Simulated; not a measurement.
# BSi216: results and run times by method

The system is a supercell of composition BSi216 with a charge of +1 per cell. A run at the HSE06 level (217 atoms, 1×1×1 shifted k mesh) needed 3.6 min, on one NVIDIA GB200 GPU and 8 threads of an Arm Neoverse V2. Every run below took under five minutes.

Cell: 217 atoms, edges of 16.298 Å, angles of 90°, 19.95 Å³ per atom. Single point with forces, populations and analysis of states, computed with an electronic-structure code. Settings: plane waves to 420 eV with PAW; a 1×1×1 shifted k mesh; no spin polarisation; symmetry off. HSE06 took 3.6 min on one NVIDIA GB200 GPU and 8 threads of an Arm Neoverse V2. Result: gap 1.33 eV, largest force 0.166 eV/Å.

Starting cell: 217 atoms, edges of 16.298 Å, angles of 90°, 19.95 Å³ per atom. Its atoms' positions may differ from those above. Relaxation of the atoms, computed with an electronic-structure code. Further output: populations. Settings: plane waves to 420 eV with PAW; a 1×1×1 shifted k mesh; no spin polarisation; symmetry off. PBEsol took 17 s on one NVIDIA GB200 GPU and 8 threads of an Arm Neoverse V2. Result: gap 0.71 eV.

The HSE06 run was launched with `dft run in.yaml --threads 8 --pin off --max-ram 118750MiB --runs-dir r --events-out ev --progress --plain --backend cuda --devices 0, --max-vram 170GiB`.

Each time is the wall time of a single run on a host shared with other jobs, which makes it rough. Other jobs may have used the GPU too. The program was a development build of December 2026, and later builds may differ in speed. Gaps lie between the cell's highest filled and lowest empty level on the k mesh. Results belong to these settings; their convergence is not shown here.
